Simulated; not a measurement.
# Timings for CH5BCl2S: BLYP, CCSD(T) and more

CH5BCl2S (SMILES C[B-]([SH2+])(Cl)Cl) has 10 atoms, and is taken here as neutral and with spin multiplicity 1. A run at the CCSD(T)/def2-TZVPP level (258 basis functions) finished in 3.1 min, on 4 threads of an Arm Neoverse V1.

Neighbour distances include: B–Cl 1.82 Å, B–S 2.15 Å, B–C 1.58 Å, S–H 1.34 to 1.35 Å. Single points, run with an electronic-structure code. Hardware for each run: 4 threads of an Arm Neoverse V1.

| Method | Basis | Energy (hartree) | Correlation energy (hartree) | HOMO–LUMO gap (eV) | Dipole (D) | Wall time | Notes |
| --- | --- | --- | --- | --- | --- | --- | --- |
| BLYP-D4 | def2-TZVPP (258 functions) | −1384.67458 | – | 5.07 | – | 2.6 s |  |
| revPBE-D4 | def2-TZVPP (258 functions) | −1384.47646 | – | 5.13 | – | 2.6 s |  |
| B97M-V | def2-TZVPP (258 functions) | −1384.38391 | – | 5.75 | – | 12 s |  |
| r²SCAN-D4 | def2-TZVPP (258 functions) | −1384.58356 | – | 5.71 | 4.07 | 6.5 s | also forces |
| HSE06-D4 | def2-TZVPP (258 functions) | −1384.16413 | – | 6.67 | – | 4.6 s |  |
| PBE0-D4 | def2-TZVPP (258 functions) | −1384.19211 | – | 7.45 | – | 4.2 s |  |
| ωB97X-V | def2-TZVPP (258 functions) | −1384.49741 | – | 12.01 | – | 10 s |  |
| PBE-QIDH | def2-TZVPP (258 functions) | −1383.92510 | – | – | – | 7.0 s | 17 frozen orbitals |
| MP2 | def2-QZVPP (474 functions) | −1383.11129 | −0.93839 | – | – | 26 s | 17 frozen orbitals |
| RPA@PBE | def2-TZVPP (258 functions) | −1383.52531 | −1.44992 | – | – | 6.0 s | 17 frozen orbitals |
| CCSD(T) | def2-TZVPP (258 functions) | −1383.10305 | −0.96957 | – | – | 3.1 min | 17 frozen orbitals |

On like hardware and at like settings, PBE-QIDH/def2-TZVPP took about 2.7 times as long as BLYP-D4/def2-TZVPP, RPA@PBE/def2-TZVPP about 2.3 times and CCSD(T)/def2-TZVPP about 73 times. No ratio to BLYP-D4/def2-TZVPP is drawn for r²SCAN-D4/def2-TZVPP or MP2/def2-QZVPP, since the runs differ in settings.

The CCSD(T)/def2-TZVPP run was launched with `dft run in.yaml --threads 4 --pin off --events-out ev --progress --plain --max-ram 10444MiB`.

Times are wall-clock times, each measured once on a shared host, where other jobs can slow it. The times of the program are those of a development build of December 2026. Unless noted, its times include a search for a lower state from other starts. The results hold for the settings shown, and need not be converged.
